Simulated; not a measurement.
# BGe2H4F: results and run times by method

BGe2H4F (SMILES F.[BH2][Ge]#[GeH]) has 8 atoms, and is taken here as neutral and with spin multiplicity 1. A run at the r²SCAN-D4/def2-SVP level (112 basis functions) finished in 1.1 s, on 2 threads of an Intel Xeon 6975P-C (Granite Rapids).

Neighbour distances include: Ge–Ge 2.46 Å, B–Ge 1.97 Å, Ge–H 1.66 Å, F–H 0.97 Å. No bond of normal length joins BGe2H3 and HF, which come within 1.66 Å. Single points, run with an electronic-structure code. Each one ran with 2 threads of an Intel Xeon 6975P-C (Granite Rapids).

| Method | Basis | Energy (hartree) | HOMO–LUMO gap (eV) | Wall time | Notes |
| --- | --- | --- | --- | --- | --- |
| r²SCAN-D4 | def2-SVP (112 functions) | −4280.33661 | 2.31 | 1.1 s | no search from other starts |
| HF | STO-3G (50 functions) | −4228.06660 | – | 0.26 s |  |

No ratio is drawn from the two times, since the runs differ in settings.

The r²SCAN-D4/def2-SVP run was launched with `dft run input.yaml --threads 2 --pin off --max-ram 4350MiB --events-out events.jsonl --progress --plain --runs-dir runs`.

Times are wall-clock times, each measured once on a host shared with other jobs, which makes it rough. The times of the program are those of a development build of December 2026. Unless noted, its times include a search for a lower state from other starts. The results hold for the settings shown, and need not be converged.
